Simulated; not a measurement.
# Timings for WSe2: PBE, PBE0 and more

WSe2 has 3 atoms, and is taken here as neutral and with spin multiplicity 1. A run at the PBE0-D4/def2-TZVP level (136 basis functions) took 1.5 s, on 4 threads of an Intel Xeon Platinum 8488C (Sapphire Rapids), building on an earlier run. Every run below took under ten seconds.

Neighbour distances: W–Se 2.37 Å, Se–Se 2.31 Å. Single points, run with an electronic-structure code. Settings: def2-TZVP (136 functions); no search from other starts; core potential; started from an earlier run. Hardware for each run: 4 threads of an Intel Xeon Platinum 8488C (Sapphire Rapids).
- PBE-D4: 0.80 s; energy −4869.44816 hartree
- r²SCAN-D4: 1.9 s; energy −4870.11798 hartree, HOMO–LUMO gap 0.33 eV
- PBE0-D4: 1.5 s; energy −4869.53582 hartree, HOMO–LUMO gap 2.26 eV

No ratio to PBE-D4 is drawn for r²SCAN-D4 or PBE0-D4, because of a start from an earlier run.

The PBE0-D4 run was launched with `dft run in.yaml --threads 4 --pin off --events-out ev --progress --plain --max-ram 3916MiB`.

Times are wall-clock times, each measured once on a host shared with other jobs, which makes it rough. The times of the program are those of a development build of December 2026. Results belong to these settings; their convergence is not shown here.
